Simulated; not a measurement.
# CH4NSn at 2 levels of theory: results, times and hardware

CH4NSn (SMILES N[CH]=[SnH+]) has 7 atoms, and is taken here with a charge of +1 and with spin multiplicity 1. A run at the r²SCAN-D4/def2-SVP level (74 basis functions) finished in 2.3 s, on 1 thread of an Intel Xeon at 2.5 GHz (Skylake/Cascade Lake).

Neighbour distances include: Sn–C 2.34 Å, C–N 1.29 Å, Sn–H 1.87 Å, N–H 1.02 Å. Single points, computed with an electronic-structure code. Hardware for each run: 1 thread of an Intel Xeon at 2.5 GHz (Skylake/Cascade Lake).

| Method | Basis | Energy (hartree) | Wall time | Notes |
| --- | --- | --- | --- | --- |
| r²SCAN-D4 | def2-SVP (74 functions) | −309.20988 | 2.3 s | no search from other starts; core potential |
| HF | STO-3G (41 functions) | −6056.52911 | 0.85 s |  |

No cost ratio is given, since the runs differ in settings.

The r²SCAN-D4/def2-SVP run was launched with `dft run input.yaml --threads 1 --pin off --max-ram 2610MiB --events-out events.jsonl --progress --plain --runs-dir runs`.

Times are wall-clock times, each measured once on a shared host, where other jobs can slow it. The times of the program are those of a development build of December 2026. Unless noted, its times include a search for a lower state from other starts. The results hold for the settings shown, and need not be converged.
